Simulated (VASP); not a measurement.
# How long does r²SCAN take for Ni3CuN?

The system is a crystal of composition Ni3CuN. A relaxation of cell and atoms at the r²SCAN level (5 atoms, 6×6×6 k mesh) took 6.4 min in VASP, with 1 MPI rank on an Intel Xeon 6975P-C (Granite Rapids).

Starting cell: 5 atoms, space group Pm-3m, edges of 3.702 Å, angles of 90°, 10.15 Å³ per atom. Relaxations of cell and atoms, computed with VASP 6.6.1. Further output: populations. Settings: plane waves to 600 eV with PAW (Cu, N, Ni); a 6×6×6 k mesh; spin-polarised.
- LDA: 3.3 min with 1 MPI rank on an Intel Xeon Platinum 8259CL (Cascade Lake); relaxed volume 9.74 Å³/atom, no gap
- PBEsol: 2.5 min with 1 MPI rank on an Intel Xeon; relaxed volume 10.04 Å³/atom, no gap
- r²SCAN: 6.4 min with 1 MPI rank on an Intel Xeon 6975P-C (Granite Rapids); relaxed volume 10.19 Å³/atom, no gap

No ratio to LDA is drawn for r²SCAN, since the runs differ in hardware and settings. The time of r²SCAN includes a first step with PBE, which took 37 s.

Each step of the r²SCAN run was launched with `mpirun -np 1 vasp_std > vasp.out`.

Each time is the wall time of a single run on a host shared with other jobs, which makes it rough. Some runs may not have reached the lowest state. The results hold for the settings shown, and need not be converged.
